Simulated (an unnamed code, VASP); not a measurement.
Timings for Ni21: r²SCAN

The system is a slab of composition Ni21. A run at the r²SCAN level (21 atoms, 6×6×1 k mesh) took 1.9 min in the unnamed code, on one NVIDIA H100 GPU and 2 threads of an AMD EPYC 7R13 (Zen 3).

Cell: 21 atoms, edges of 6.500, 6.500 and 24.119 Å, angles of 90°, 90° and 120°. Single point with forces and populations, computed with the unnamed code. Settings: plane waves to 500 eV with PAW (an earlier set); a 6×6×1 k mesh; spin-polarised. r²SCAN took 1.9 min on one NVIDIA H100 GPU and 2 threads of an AMD EPYC 7R13 (Zen 3). Result: no gap, largest force 0.415 eV/Å, net moment 17.10 μB.

Another structure of this composition: 21 atoms, edges of 6.319, 6.319 and 23.817 Å, angles of 90°, 90° and 120°. Single point with forces, stress, populations and fields on a grid, computed with VASP 6.6.1. Settings: plane waves to 520 eV with PAW (Ni); a 6×6×1 k mesh; spin-polarised; PBE-D3(BJ). Result: no gap, largest force 0.370 eV/Å, net moment 13.89 μB.

Times are wall-clock times, each measured once on a host shared with other jobs, which makes it rough. Other jobs may have used the GPU too. The unnamed code was a development build of December 2026, and later builds may differ in speed. With spin, its times can include a search for a lower state. Some runs may not have reached the lowest state. The results hold for the settings shown, and need not be converged.
